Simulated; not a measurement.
# The cost of calculations on InSiH5SeO

InSiH5SeO (SMILES [SiH3][O][InH][SeH]) has 9 atoms, and is taken here as neutral and with spin multiplicity 1. A run at the CCSD(T)/def2-TZVPP level (241 basis functions) needed 2.3 min, on 4 threads of an Intel Xeon Platinum 8488C (Sapphire Rapids). Every run below took under five minutes.

Neighbour distances include: In–Se 2.49 Å, In–O 1.98 Å, Si–O 1.62 Å, In–H 1.70 Å. Single points, computed with an electronic-structure code. Settings: core potential. Hardware for each run: 4 threads of an Intel Xeon Platinum 8488C (Sapphire Rapids).

| Method | Basis | Energy (hartree) | Correlation energy (hartree) | HOMO–LUMO gap (eV) | Dipole (D) | Wall time | Notes |
| --- | --- | --- | --- | --- | --- | --- | --- |
| LDA | def2-TZVPP (241 functions) | −2954.06448 | – | 3.97 | – | 1.4 s |  |
| BLYP-D4 | def2-TZVPP (241 functions) | −2959.52555 | – | 3.94 | – | 2.0 s |  |
| B97M-V | def2-TZVPP (241 functions) | −2959.01001 | – | 4.40 | – | 6.0 s |  |
| r²SCAN-D4 | def2-TZVPP (241 functions) | −2959.53890 | – | 4.60 | 1.58 | 3.8 s | also forces |
| HSE06-D4 | def2-TZVPP (241 functions) | −2959.04532 | – | 5.15 | – | 3.1 s |  |
| PBE0-D4 | def2-TZVPP (241 functions) | −2959.05434 | – | 5.90 | – | 3.3 s |  |
| r²SCAN0-D4 | def2-TZVPP (241 functions) | −2959.48234 | – | 6.24 | – | 4.2 s |  |
| PBE-QIDH | def2-TZVPP (241 functions) | −2958.43538 | – | – | – | 6.0 s | 19 frozen orbitals |
| MP2 | def2-QZVPP (448 functions) | −2957.41095 | −1.44631 | – | – | 22 s | 19 frozen orbitals |
| RPA@PBE | def2-TZVPP (241 functions) | −2957.27253 | −1.44670 | – | – | 4.7 s | 19 frozen orbitals |
| CCSD(T) | def2-TZVPP (241 functions) | −2956.88461 | −0.98233 | – | – | 2.3 min | 19 frozen orbitals |

With matching settings and hardware, PBE-QIDH/def2-TZVPP took about 4.1 times as long as LDA/def2-TZVPP, RPA@PBE/def2-TZVPP about 3.2 times and CCSD(T)/def2-TZVPP about 95 times. No ratio to LDA/def2-TZVPP is drawn for r²SCAN-D4/def2-TZVPP or MP2/def2-QZVPP, since the runs differ in settings.

The CCSD(T)/def2-TZVPP run was launched with `dft run in.yaml --threads 4 --pin off --events-out ev --progress --plain --max-ram 10444MiB`.

Each time is the wall time of a single run on a host shared with other jobs, which makes it rough. The program was a development build of December 2026, and later builds may differ in speed. Unless noted, its times include a search for a lower state from other starts. The results hold for the settings shown, and need not be converged.
